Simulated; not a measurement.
What PBE and r²SCAN cost for Pt3Tl2

The system is a crystal of composition Pt3Tl2. A relaxation of cell and atoms at the r²SCAN level (20 atoms, 9×9×4 k mesh) finished in 4.4 min, on 8 threads of an Arm Neoverse V2. Every run below took under five minutes.

Starting cell: 20 atoms, space group P6_3/mmc, edges of 5.738, 5.738 and 14.180 Å, angles of 90°, 90° and 120°, 20.21 Å³ per atom. Relaxations of cell and atoms, computed with an electronic-structure code. Settings: a 9×9×4 k mesh; no spin polarisation. Each run used 8 threads of an Arm Neoverse V2.

Method      Basis        Relaxed volume (Å³/atom)  Gap (eV)  Wall time
LDA         PAW, 420 eV  18.78                     none      2.2 min
PBE-D3(BJ)  PAW, 420 eV  19.42                     none      2.3 min
r²SCAN      PAW, 500 eV  19.65                     none      4.4 min

No ratio to PBE-D3(BJ) is drawn for r²SCAN, since the runs differ in settings.

The r²SCAN run was launched with:
    dft run input.yaml --threads 8 --pin off --max-ram 22528MiB --backend cpu --events-out ev --progress --plain --runs-dir out

Each time is the wall time of a single run on a shared host, where other jobs can slow it. The program was a development build of December 2026, and later builds may differ in speed. Results belong to these settings; their convergence is not shown here.
